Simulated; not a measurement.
# C10H8Br2MnN2: results and run times by method

C10H8Br2MnN2 has 23 atoms, and is taken here with a charge of −1 and with spin multiplicity 5, which need not be its ground state. A run at the PBE0-D4/def2-TZVP level (561 basis functions) took 22 s, on one NVIDIA H100 GPU and 2 threads of an AMD EPYC 7R13 (Zen 3). Every run below took under a minute.

Neighbour distances include: Mn–Br 2.39 Å, Mn–N 2.17 Å, C–N 1.35 to 1.36 Å, C–C 1.40 to 1.48 Å. Single points, run with an electronic-structure code. Settings: def2-TZVP (561 functions); unrestricted; no search from other starts; density fitting. Each one ran with one NVIDIA H100 GPU and 2 threads of an AMD EPYC 7R13 (Zen 3).

| Method | Energy (hartree) | Wall time | Notes |
| --- | --- | --- | --- |
| PBE-D4 | −6793.54770 | 13 s | started from an earlier run |
| r²SCAN-D4 | −6794.83634 | 15 s | started from an earlier run |
| HF | −6787.32137 | 11 s | started from an earlier run |
| BHLYP-D4 | −6794.83866 | 9.5 s | started from an earlier run |
| CAM-B3LYP-D4 | −6795.21427 | 17 s | started from an earlier run |
| PBE0-D4 | −6793.77842 | 22 s |  |

No ratio to PBE-D4 is drawn for the higher levels, because of different settings or a start from an earlier run. The highest filled level lies above zero in at least one run, where the extra charge is then held only by the finite basis. ⟨S²⟩ of the unrestricted determinant reaches 7.42, against 6.00 for a pure spin state.

The PBE0-D4 run was launched with `dft run in.yaml --threads 2 --pin off --events-out ev --progress --plain --max-ram 32768MiB --backend cuda --devices 0, --max-vram 18GiB`.

Times are wall-clock times, each measured once on a shared host, where other jobs can slow it. Other jobs may have used the GPU too. The program was a development build of December 2026, and later builds may differ in speed. Results belong to these settings; their convergence is not shown here.
